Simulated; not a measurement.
# WNH3SO2 at 2 levels of theory: results, times and hardware

WNH3SO2 has 8 atoms, and is taken here as neutral and with spin multiplicity 1. A run at the CCSD(T)/def2-SVP level (107 basis functions) took 22 s, on 2 threads of an Arm Neoverse V1. Every run below took under a minute.

Neighbour distances include: W–S 2.18 Å, W–O 1.71 to 2.17 Å, W–N 1.76 Å, O–H 0.97 Å. Single points, run with an electronic-structure code. Settings: core potential. Each one ran with 2 threads of an Arm Neoverse V1.

| Method | Basis | Energy (hartree) | Correlation energy (hartree) | Wall time | Notes |
| --- | --- | --- | --- | --- | --- |
| MP2 | def2-TZVPP (233 functions) | −671.41986 | −1.40123 | 9.0 s | 8 frozen orbitals |
| CCSD(T) | def2-SVP (107 functions) | −670.67983 | −1.09213 | 22 s | 8 frozen orbitals |

No cost ratio is given, since the runs differ in settings.

The CCSD(T)/def2-SVP run was launched with `dft run input.yaml --threads 2 --pin off --max-ram 5220MiB --events-out events.jsonl --progress --plain --runs-dir runs`.

Each time is the wall time of a single run on a shared host, where other jobs can slow it. The program was a development build of December 2026, and later builds may differ in speed. Unless noted, its times include a search for a lower state from other starts. Results belong to these settings; their convergence is not shown here.
